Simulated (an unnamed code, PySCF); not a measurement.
# What PBE and CCSD(T) cost for AlNH4SO

AlNH4SO has 8 atoms, and is taken here as neutral and with spin multiplicity 1. A run at the CCSD(T)/def2-TZVPP level (202 basis functions) needed 39 s in the unnamed code, on 4 threads of an Arm Neoverse V1.

Neighbour distances include: Al–S 2.19 Å, Al–O 1.69 Å, Al–N 1.76 Å, S–H 1.34 Å. The geometry need not be a minimum. Single points, run with the unnamed code. Each one ran with 4 threads of an Arm Neoverse V1.

| Method | Basis | Energy (hartree) | Correlation energy (hartree) | HOMO–LUMO gap (eV) | Wall time | Notes |
| --- | --- | --- | --- | --- | --- | --- |
| LDA | def2-TZVPP (202 functions) | −769.80776 | – | – | 0.80 s |  |
| PBE-D4 | def2-TZVPP (202 functions) | −772.78154 | – | – | 1.2 s |  |
| B97M-V | def2-TZVPP (202 functions) | −773.04237 | – | – | 4.9 s |  |
| r²SCAN-D4 | def2-TZVPP (202 functions) | −773.11766 | – | – | 2.8 s |  |
| HF | STO-3G (32 functions) | −762.19856 | – | – | 0.10 s |  |
| B3LYP-D4 | def2-TZVPP (202 functions) | −773.28849 | – | – | 1.6 s |  |
| PBE0-D4 | def2-TZVPP (202 functions) | −772.84047 | – | 7.12 | 1.8 s |  |
| ωB97M-V | def2-TZVPP (202 functions) | −773.15402 | – | – | 5.5 s |  |
| B2PLYP | def2-TZVPP (202 functions) | −772.90449 | – | – | 3.1 s | 12 frozen orbitals |
| MP2 | def2-QZVPP (374 functions) | −772.12077 | −0.76782 | – | 11 s | 12 frozen orbitals |
| RPA@PBE | def2-TZVPP (202 functions) | −772.42194 | −1.14012 | – | 3.2 s | 12 frozen orbitals |
| CCSD(T) | def2-TZVPP (202 functions) | −772.09640 | −0.76880 | – | 39 s | 12 frozen orbitals |

On like hardware and at like settings, B2PLYP/def2-TZVPP took about 2.5 times as long as PBE-D4/def2-TZVPP, RPA@PBE/def2-TZVPP about 2.5 times and CCSD(T)/def2-TZVPP about 31 times. No ratio to PBE-D4/def2-TZVPP is drawn for MP2/def2-QZVPP, since the runs differ in settings.

Another geometry was used too. Neighbour distances include: Al–S 2.18 Å, Al–O 1.69 Å, Al–N 1.76 Å, S–H 1.34 Å. Single point, run with the unnamed code. Settings: STO-6G (32 functions); low accuracy setting. CCSDTQ (12 frozen orbitals) took 51 s on 1 thread of an Intel Xeon Platinum 8259CL (Cascade Lake). Result: energy −768.56602 hartree, correlation energy −0.16275 hartree.

The geometry is the same as just above. Single points, run with PySCF 2.14.0. Settings: def2-SVP (84 functions). Each run used 1 thread of an Intel Xeon at 2.5 GHz (Skylake/Cascade Lake).

| Method | Energy (hartree) | HOMO–LUMO gap (eV) | Dipole (D) | Notes |
| --- | --- | --- | --- | --- |
| BP86 | −772.89584 | 5.01 | 2.82 | also forces |
| HF | −770.93221 | 12.86 | 3.07 | also forces |
| PBE0 | −772.43996 | 7.10 | 2.89 | also forces |
| B2PLYP | −772.45494 | – | – | 12 frozen orbitals |

The CCSD(T)/def2-TZVPP run was launched with `dft run in.yaml --threads 4 --pin off --events-out ev --progress --plain --max-ram 9574MiB`.

Each time is the wall time of a single run on a shared host, where other jobs can slow it. The unnamed code was a development build of December 2026, and later builds may differ in speed. Unless noted, its times include a search for a lower state from other starts. Results belong to these settings; their convergence is not shown here.
